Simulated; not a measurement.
# Sn3O3 at 6 levels of theory: results, times and hardware

Sn3O3 has 6 atoms, and is taken here with a charge of −1 and with spin multiplicity 2. A run at the RPA@PBE/def2-TZVPD level (288 basis functions) took 20 s, on 4 threads of an Intel Xeon Platinum 8259CL (Cascade Lake), building on an earlier run. Every run below took under a minute.

Neighbour distances: Sn–Sn 3.27 Å, Sn–O 2.01 to 2.07 Å. Single points, run with an electronic-structure code. Settings: def2-TZVPD (288 functions); unrestricted; no search from other starts; core potential; started from an earlier run. Each one ran with 4 threads of an Intel Xeon Platinum 8259CL (Cascade Lake).
- PBE-D4 (also forces): 7.5 s; energy −868.70764 hartree
- r²SCAN-D4: 13 s; energy −869.05630 hartree
- PBE0-D4: 21 s; energy −868.68903 hartree
- B2PLYP (15 frozen orbitals): 23 s; energy −868.16448 hartree
- MP2 (15 frozen orbitals): 25 s; energy −866.59292 hartree, correlation energy −1.67985 hartree
- RPA@PBE (15 frozen orbitals): 20 s; energy −867.15400 hartree, correlation energy −2.36448 hartree

No ratio to PBE-D4 is drawn for the higher levels, since the runs differ in settings. The highest filled level lies above zero in at least one run, where the extra charge is then held only by the finite basis.

The RPA@PBE run was launched with `dft run in.yaml --threads 4 --pin off --events-out ev --progress --plain --max-ram 4787MiB`.

Times are wall-clock times, each measured once on a host shared with other jobs, which makes it rough. The program was a development build of December 2026, and later builds may differ in speed. Results belong to these settings; their convergence is not shown here.
